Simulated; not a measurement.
# What revPBE and PBE0 cost for CH6ClGaSi

CH6ClGaSi has 10 atoms, and is taken here with a charge of −1 and with spin multiplicity 2. A run at the PBE0/def2-TZVPD level (234 basis functions) took 11 s, on 2 threads of an Intel Xeon Platinum 8259CL (Cascade Lake).

Neighbour distances include: Ga–Cl 2.21 Å, Ga–Si 2.43 Å, Ga–C 1.99 Å, Si–H 1.50 Å. Single point, computed with an electronic-structure code. Settings: def2-TZVPD (234 functions); unrestricted; no search from other starts. PBE0 took 11 s on 2 threads of an Intel Xeon Platinum 8259CL (Cascade Lake). Result: energy −2715.79474 hartree.

Another geometry was used too. Neighbour distances include: Ga–Cl 2.17 Å, Ga–Si 2.41 Å, Ga–C 1.96 Å, Si–H 1.49 Å. Single point, computed with an electronic-structure code. Settings: aug-pcseg-2 (343 functions); unrestricted. revPBE took 51 s on 4 threads of an Intel Xeon Platinum 8581C (Emerald Rapids). Result: energy −2716.13576 hartree.

The PBE0/def2-TZVPD run was launched with `dft run input.yaml --threads 2 --pin off --max-ram 4350MiB --events-out events.jsonl --progress --plain --runs-dir runs`.

Times are wall-clock times, each measured once on a shared host, where other jobs can slow it. The times of the program are those of a development build of December 2026. Unless noted, its times include a search for a lower state from other starts. Results belong to these settings; their convergence is not shown here.
